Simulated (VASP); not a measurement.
# Timings for Sr3BN3: PBE and r²SCAN

The system is a crystal of composition Sr3BN3. A run at the r²SCAN level (14 atoms, 5×5×5 k mesh) took 11 min in VASP, with 1 MPI rank on an Intel Xeon Platinum 8488C (Sapphire Rapids).

Cell: 14 atoms, space group P6_3/m, edges of 7.387, 7.387 and 5.258 Å, angles of 90°, 90° and 120°, 17.75 Å³ per atom. Single points with forces, stress and field gradients, run with VASP 6.6.1. Settings: plane waves to 520 eV with PAW (B, N, Sr_sv); a 5×5×5 k mesh; no spin polarisation.

| Method | Gap (eV) | Pressure (GPa) | Largest force (eV/Å) | Wall time | Hardware |
| --- | --- | --- | --- | --- | --- |
| PBE | 0.60 | 0.0 | 0.019 | 7.2 min | 1 MPI rank, AMD EPYC 9R45 (Zen 5) |
| r²SCAN | 0.84 | −1.2 | 0.068 | 11 min | 1 MPI rank, Intel Xeon Platinum 8488C (Sapphire Rapids) |

No cost ratio is given, since the runs differ in hardware and settings. From PBE to r²SCAN the gap goes from 0.60 to 0.84 eV. The time of r²SCAN includes a first step with PBE, which took 2.8 min.

Each step of the r²SCAN run was launched with `mpirun -np 1 vasp_std > vasp.out`.

Times are wall-clock times, each measured once on a host shared with other jobs, which makes it rough. Gaps are read on the k mesh, which can miss the band edges. Results belong to these settings; their convergence is not shown here.
